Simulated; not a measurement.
# The cost of calculations on GaBH6

GaBH6 has 8 atoms, and is taken here with a charge of −1 and with spin multiplicity 2. A run at the CCSD(T)/def2-TZVPD level (145 basis functions) finished in 35 s, on 4 threads of an Arm Neoverse V2, building on an earlier run. Every run below took under a minute.

Neighbour distances: Ga–B 2.19 Å, Ga–H 1.55 to 1.77 Å, B–H 1.19 to 1.29 Å. Single points, run with an electronic-structure code. Settings: def2-TZVPD (145 functions); unrestricted. Each run used 4 threads of an Arm Neoverse V2.
- PBE-D4 (no search from other starts; started from an earlier run): 1.8 s; energy −1952.93462 hartree
- r²SCAN-D4 (no search from other starts; started from an earlier run): 3.6 s; energy −1953.25341 hartree
- PBE0-D4: 3.9 s; energy −1952.98716 hartree
- CCSD(T) (10 frozen orbitals; no search from other starts; started from an earlier run): 35 s; energy −1951.79961 hartree, correlation energy −0.44345 hartree

No ratio to PBE-D4 is drawn for r²SCAN-D4, PBE0-D4 or CCSD(T), because of different settings or a start from an earlier run. The highest filled level lies above zero in at least one run, where the extra charge is then held only by the finite basis.

The CCSD(T) run was launched with `dft run in.yaml --threads 4 --pin off --events-out ev --progress --plain --max-ram 3916MiB`.

Times are wall-clock times, each measured once on a host shared with other jobs, which makes it rough. The program was a development build of December 2026, and later builds may differ in speed. Unless noted, its times include a search for a lower state from other starts. Results belong to these settings; their convergence is not shown here.
